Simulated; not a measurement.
# NaBNH2: results and run times by method

NaBNH2 has 5 atoms, and is taken here with a charge of −1 and with spin multiplicity 1. A run at the B3LYP-D4/def2-TZVPPD level (143 basis functions) needed 4.3 s, on 2 threads of an Arm Neoverse V1.

Neighbour distances: Na–N 2.16 Å, B–N 1.34 Å, B–H 1.24 to 1.25 Å. Single points, computed with an electronic-structure code. Settings: def2-TZVPPD (143 functions). Hardware for each run: 2 threads of an Arm Neoverse V1.

| Method | Energy (hartree) | HOMO–LUMO gap (eV) | Wall time |
| --- | --- | --- | --- |
| PBE-D4 | −242.89075 | – | 4.2 s |
| r²SCAN-D4 | −243.02453 | – | 7.0 s |
| B3LYP-D4 | −243.13338 | – | 4.3 s |
| PBE0-D4 | −242.89217 | 1.10 | 1.8 s |
| ωB97M-V | −243.03516 | – | 8.5 s |

At the same numerical settings on the same kind of machine, r²SCAN-D4 took about 1.7 times as long as PBE-D4, and ωB97M-V about 2.0 times. The highest filled level lies above zero in at least one run, where the extra charge is then held only by the finite basis.

The B3LYP-D4 run was launched with `dft run in.yaml --threads 2 --pin off --events-out ev --progress --plain --max-ram 4352MiB`.

Times are wall-clock times, each measured once on a host shared with other jobs, which makes it rough. The times of the program are those of a development build of December 2026. Unless noted, its times include a search for a lower state from other starts. The results hold for the settings shown, and need not be converged.
